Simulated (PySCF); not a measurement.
The cost of calculations on C3H8BNO2

C3H8BNO2 (SMILES [H]N=CCCB(O)O) has 15 atoms, and is taken here as neutral and with spin multiplicity 1. A TDDFT calculation at the PBE0/def2-SVPD level (210 basis functions) finished in 44 s in PySCF, on 1 thread of an Intel Xeon at 2.7 GHz. Every run below took under five minutes.

Neighbour distances include: C–N 1.25 Å, B–O 1.35 to 1.36 Å, C–C 1.50 to 1.54 Å, B–C 1.61 Å. TDDFT calculations with polarisability, run with PySCF 2.14.0 (with in-house routines). Settings: def2-SVPD (210 functions); density fitting. Hardware for each run: 1 thread of an Intel Xeon at 2.7 GHz.

Method  Lowest singlet excitation (eV)  HOMO–LUMO gap (eV)  Wall time  Notes
PBE0    5.21                            7.03                44 s       6 singlets and 2 triplets
WP04    5.31                            6.19                76 s       6 singlets

No ratio is drawn from the two times, since the runs differ in settings.

Each time is the wall time of a single run on a host shared with other jobs, which makes it rough. The results hold for the settings shown, and need not be converged.
